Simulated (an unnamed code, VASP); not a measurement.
# What PBE and r²SCAN cost for Ir3Pd

The system is a crystal of composition Ir3Pd. A run at the r²SCAN level (4 atoms, 9×9×9 k mesh) finished in 2.7 min in VASP, with 1 MPI rank on an AMD EPYC 7R13 (Zen 3).

Starting cell: 4 atoms, space group Pm-3m, edges of 3.888 Å, angles of 90°, 14.69 Å³ per atom. Relaxation of cell and atoms, run with the unnamed code. Settings: plane waves to 420 eV with PAW; a 12×12×12 k mesh; no spin polarisation; PBE. Result: relaxed volume 14.66 Å³/atom, no gap.

Another cell: 4 atoms, space group Pm-3m, edges of 3.843 Å, angles of 90°, 14.18 Å³ per atom. Single point, computed with VASP 6.6.1. Settings: plane waves to 550 eV with PAW (Ir, Pd); a 9×9×9 k mesh; no spin polarisation. r²SCAN took 2.7 min with 1 MPI rank on an AMD EPYC 7R13 (Zen 3). Result: no gap, pressure 5.8 GPa.

The time of r²SCAN includes a first step with PBE, which took 39 s. A busy host probably lengthened the run of r²SCAN.

Each step of the r²SCAN run was launched with `mpirun -np 1 vasp_std > vasp.out`.

Times are wall-clock times, each measured once on a shared host, where other jobs can slow it. The results hold for the settings shown, and need not be converged.
